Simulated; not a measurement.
# The cost of calculations on C2H6Cr

C2H6Cr has 9 atoms, and is taken here with a charge of +1 and with spin multiplicity 4, which need not be its ground state. A run at the CCSD(T)/def2-TZVP level (143 basis functions) finished in 74 s, on 2 threads of an Intel Xeon 6975P-C (Granite Rapids), building on an earlier run. Every run below took under five minutes.

Neighbour distances: Cr–C 2.02 Å, C–H 1.10 to 1.11 Å. Single points, computed with an electronic-structure code. Settings: def2-TZVP (143 functions); unrestricted; no search from other starts; started from an earlier run. Each run used 2 threads of an Intel Xeon 6975P-C (Granite Rapids).

| Method | Energy (hartree) | Correlation energy (hartree) | Wall time | Notes |
| --- | --- | --- | --- | --- |
| BLYP-D4 | −1124.00480 | – | 3.3 s |  |
| PBE-D4 | −1123.65527 | – | 2.4 s |  |
| B97M-V | −1123.74151 | – | 10 s |  |
| r²SCAN-D4 | −1123.92346 | – | 4.4 s |  |
| LC-ωPBE | −1123.74877 | – | 7.5 s |  |
| PBE0-D4 | −1123.67892 | – | 7.0 s |  |
| ωB97M-V | −1123.85591 | – | 24 s |  |
| B2PLYP | −1123.70015 | – | 9.5 s | 7 frozen orbitals |
| CCSD(T) | −1123.03150 | −0.76620 | 74 s | 7 frozen orbitals |

No ratio to PBE-D4 is drawn for the higher levels, because of different settings or a start from an earlier run. ⟨S²⟩ of the unrestricted determinant reaches 4.53, against 3.75 for a pure spin state. The T1 diagnostic reaches 0.055, so coupled cluster is less dependable here than usual.

The CCSD(T) run was launched with `dft run in.yaml --threads 2 --pin off --events-out ev --progress --plain --max-ram 4352MiB`.

Each time is the wall time of a single run on a shared host, where other jobs can slow it. The times of the program are those of a development build of December 2026. The results hold for the settings shown, and need not be converged.
